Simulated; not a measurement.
# CH5BLiO at 6 levels of theory: results, times and hardware

CH5BLiO has 9 atoms, and is taken here with a charge of +1 and with spin multiplicity 1. A run at the CCSD(T)/def2-TZVPP level (182 basis functions) took 29 s, on 2 threads of an Arm Neoverse V2.

Neighbour distances include: B–O 1.54 Å, B–C 1.43 Å, Li–C 2.07 Å, O–H 0.97 Å. Single points, run with an electronic-structure code. Settings: def2-TZVPP (182 functions). Each run used 2 threads of an Arm Neoverse V2.
- PBE-D4: 1.4 s; energy −148.34911 hartree
- r²SCAN-D4: 3.0 s; energy −148.46926 hartree
- B3LYP-D4: 1.9 s; energy −148.57710 hartree
- PBE0-D4: 1.8 s; energy −148.36909 hartree, HOMO–LUMO gap 6.38 eV
- ωB97M-V: 6.5 s; energy −148.48246 hartree
- CCSD(T) (3 frozen orbitals): 29 s; energy −148.25339 hartree, correlation energy −0.61201 hartree

At the same numerical settings on the same kind of machine, r²SCAN-D4 took about 2.1 times as long as PBE-D4, ωB97M-V about 4.7 times and CCSD(T) about 20 times.

The CCSD(T) run was launched with `dft run in.yaml --threads 2 --pin off --events-out ev --progress --plain --max-ram 4352MiB`.

Times are wall-clock times, each measured once on a host shared with other jobs, which makes it rough. The program was a development build of December 2026, and later builds may differ in speed. Unless noted, its times include a search for a lower state from other starts. Results belong to these settings; their convergence is not shown here.
